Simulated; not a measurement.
# GeCl4: results and run times by method

GeCl4 has 5 atoms, and is taken here with a charge of −1 and with spin multiplicity 2. A run at the CCSD(T)/def2-SVP level (104 basis functions) finished in 62 s, on 1 thread of an Intel Xeon Platinum 8259CL (Cascade Lake).

Neighbour distances: Ge–Cl 2.36 Å. Single points, computed with an electronic-structure code. Settings: def2-SVP (104 functions); unrestricted. Each run used 1 thread of an Intel Xeon Platinum 8259CL (Cascade Lake).

| Method | Energy (hartree) | Correlation energy (hartree) | Wall time | Notes |
| --- | --- | --- | --- | --- |
| BLYP | −3917.22932 | – | 6.6 s |  |
| PBE | −3916.12852 | – | 4.5 s |  |
| r²SCAN | −3917.08159 | – | 13 s |  |
| HF | −3912.71932 | – | 4.5 s |  |
| B3LYP | −3917.28986 | – | 8.4 s |  |
| PBE0-D4 | −3916.33541 | – | 9.6 s |  |
| ωB97M-V | −3916.99423 | – | 30 s |  |
| B2PLYP | −3916.21476 | – | 11 s | 29 frozen orbitals |
| MP2 | −3913.45996 | −0.74064 | 6.0 s | 29 frozen orbitals |
| RPA@PBE | −3913.82172 | −1.15845 | 7.2 s | 29 frozen orbitals |
| CCSD(T) | −3913.51965 | −0.80033 | 62 s | 29 frozen orbitals |

No ratio to PBE is drawn for the higher levels, because of different settings or searches for a lower state. MP2 gives 93 % of the correlation energy of CCSD(T).

The CCSD(T) run was launched with `dft run job.yaml --threads 1 --pin off --max-ram 3480MiB --events-out events.jsonl --progress --plain --runs-dir runs`.

Each time is the wall time of a single run on a host shared with other jobs, which makes it rough. The program was a development build of December 2026, and later builds may differ in speed. Unless noted, its times include a search for a lower state from other starts. Results belong to these settings; their convergence is not shown here.
